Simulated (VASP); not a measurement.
What PBE and HSE06 cost for SrAl2GeS4

The system is a crystal of composition SrAl2GeS4. A run at the HSE06 level (8 atoms, 3×3×3 k mesh) took 35 min in VASP, with 1 MPI rank on an Intel Xeon.

Cell: 8 atoms, space group I-42m, edges of 6.145 Å, angles of 114.1°, 114.1° and 100.6°, 21.93 Å³ per atom. Single points with forces and stress, computed with VASP 6.6.1. Settings: no spin polarisation.

Method  Basis                             k mesh  Gap (eV)  Pressure (GPa)  Largest force (eV/Å)  Wall time  Hardware                           Notes
PBE     PAW (Al, Ge_d, S, Sr_sv), 520 eV  4×4×4   none      4.3             2.100                 2.4 min    1 MPI rank, AMD EPYC 7R13 (Zen 3)
HSE06   PAW (Al, Ge_d, S, Sr_sv), 410 eV  3×3×3   0.19      2.2             1.731                 35 min     1 MPI rank, Intel Xeon             also fields on a grid

No cost ratio is given, since the runs differ in hardware and settings. The forces show that the atoms are well away from equilibrium. The time of HSE06 includes a first step with PBE, which took 27 s.

Each step of the HSE06 run was launched with:
    mpirun -np 1 vasp_std > vasp.out

Times are wall-clock times, each measured once on a shared host, where other jobs can slow it. Gaps are read on the k mesh, which can miss the band edges. Results belong to these settings; their convergence is not shown here.
